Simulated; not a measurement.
# The cost of calculations on Sn3H8O10

Sn3H8O10 has 21 atoms, and is taken here with a charge of −1 and with spin multiplicity 2. A run at the PBE0-D4/def2-SVP level (258 basis functions) finished in 45 s, on 4 threads of an Arm Neoverse V1. Every run below took under a minute.

Neighbour distances: Sn–O 2.01 to 2.43 Å, O–O 1.45 to 1.46 Å, Sn–H 1.70 Å, O–H 0.97 to 1.05 Å. Single points, run with an electronic-structure code. Settings: def2-SVP (258 functions); unrestricted; no search from other starts; core potential. Each run used 4 threads of an Arm Neoverse V1.
- PBE-D4 (started from an earlier run): 18 s; energy −1398.58577 hartree
- PBE0-D4: 45 s; energy −1398.53994 hartree

No ratio is drawn from the two times, since the runs differ in settings. The highest filled level lies above zero in at least one run, where the extra charge is then held only by the finite basis.

The PBE0-D4 run was launched with `dft run in.yaml --threads 4 --pin off --events-out ev --progress --plain --max-ram 6963MiB`.

Each time is the wall time of a single run on a shared host, where other jobs can slow it. The program was a development build of December 2026, and later builds may differ in speed. Results belong to these settings; their convergence is not shown here.
